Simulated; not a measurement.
# The cost of calculations on MgCd32S32

The system is a supercell of composition MgCd32S32. A run at the HSE06 level (65 atoms, 1×1×1 shifted k mesh) needed 65 s, on one NVIDIA GB300 GPU and 8 threads of an Arm Neoverse V2. Every run below took under five minutes.

Cell: 65 atoms, edges of 11.649 Å, angles of 90°, 24.32 Å³ per atom. Single points with forces, populations and analysis of states, run with an electronic-structure code. Settings: a 1×1×1 shifted k mesh; no spin polarisation; symmetry off. Hardware for each run: one NVIDIA GB300 GPU and 8 threads of an Arm Neoverse V2.

| Method | Basis | Gap (eV) | Largest force (eV/Å) | Wall time |
| --- | --- | --- | --- | --- |
| r²SCAN | PAW, 500 eV | 0.71 | 0.170 | 9.4 s |
| HSE06 | PAW, 420 eV | 0.94 | 0.176 | 65 s |

No ratio is drawn from the two times, since the runs differ in settings.

The HSE06 run was launched with `dft run in.yaml --threads 8 --pin off --max-ram 118750MiB --runs-dir r --events-out ev --progress --plain --backend cuda --devices 0,`.

Each time is the wall time of a single run on a shared host, where other jobs can slow it. Other jobs may have used the GPU too. The program was a development build of December 2026, and later builds may differ in speed. Gaps lie between the cell's highest filled and lowest empty level on the k mesh. Results belong to these settings; their convergence is not shown here.
